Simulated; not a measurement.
# Timings for Si2HOF2: HF and r²SCAN

Si2HOF2 (SMILES [O-][SiH](F)[Si]F) has 6 atoms, and is taken here with a charge of −1 and with spin multiplicity 1. A run at the r²SCAN-D4/def2-SVPD level (125 basis functions) finished in 1.2 s, on 2 threads of an Intel Xeon 6975P-C (Granite Rapids). Every run below took under ten seconds.

Neighbour distances: Si–Si 2.28 Å, Si–F 1.70 to 1.73 Å, Si–O 1.54 Å, Si–H 1.51 Å. Single points, computed with an electronic-structure code. Each run used 2 threads of an Intel Xeon 6975P-C (Granite Rapids).

| Method | Basis | Energy (hartree) | HOMO–LUMO gap (eV) | Wall time | Notes |
| --- | --- | --- | --- | --- | --- |
| r²SCAN-D4 | def2-SVPD (125 functions) | −854.09611 | 1.30 | 1.2 s | no search from other starts |
| HF | STO-3G (34 functions) | −841.44788 | – | 0.16 s |  |

No cost ratio is given, since the runs differ in settings.

The r²SCAN-D4/def2-SVPD run was launched with `dft run input.yaml --threads 2 --pin off --max-ram 4350MiB --events-out events.jsonl --progress --plain --runs-dir runs`.

Each time is the wall time of a single run on a shared host, where other jobs can slow it. The program was a development build of December 2026, and later builds may differ in speed. Unless noted, its times include a search for a lower state from other starts. The results hold for the settings shown, and need not be converged.
